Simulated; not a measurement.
What MP2 and CCSD(T) cost for GeSiH2BrF

GeSiH2BrF has 6 atoms, and is taken here as neutral and with spin multiplicity 1. A run at the CCSD(T)/def2-SVP level (106 basis functions) took 14 s, on 2 threads of an Intel Xeon at 2.7 GHz.

Neighbour distances include: Si–Br 2.22 Å, Ge–Si 2.30 Å, Si–F 1.62 Å, Ge–H 1.59 to 1.79 Å. Single points, computed with an electronic-structure code. Each run used 2 threads of an Intel Xeon at 2.7 GHz.

Method   Basis                       Energy (hartree)  Correlation energy (hartree)  Wall time  Notes
MP2      def2-TZVPP (197 functions)  −5038.31901       −0.88939                      7.5 s      24 frozen orbitals
CCSD(T)  def2-SVP (106 functions)    −5037.37953       −0.77038                      14 s       24 frozen orbitals

No cost ratio is given, since the runs differ in settings.

The CCSD(T)/def2-SVP run was launched with:
    dft run input.yaml --threads 2 --pin off --max-ram 4350MiB --events-out events.jsonl --progress --plain --runs-dir runs

Each time is the wall time of a single run on a host shared with other jobs, which makes it rough. The program was a development build of December 2026, and later builds may differ in speed. Unless noted, its times include a search for a lower state from other starts. The results hold for the settings shown, and need not be converged.
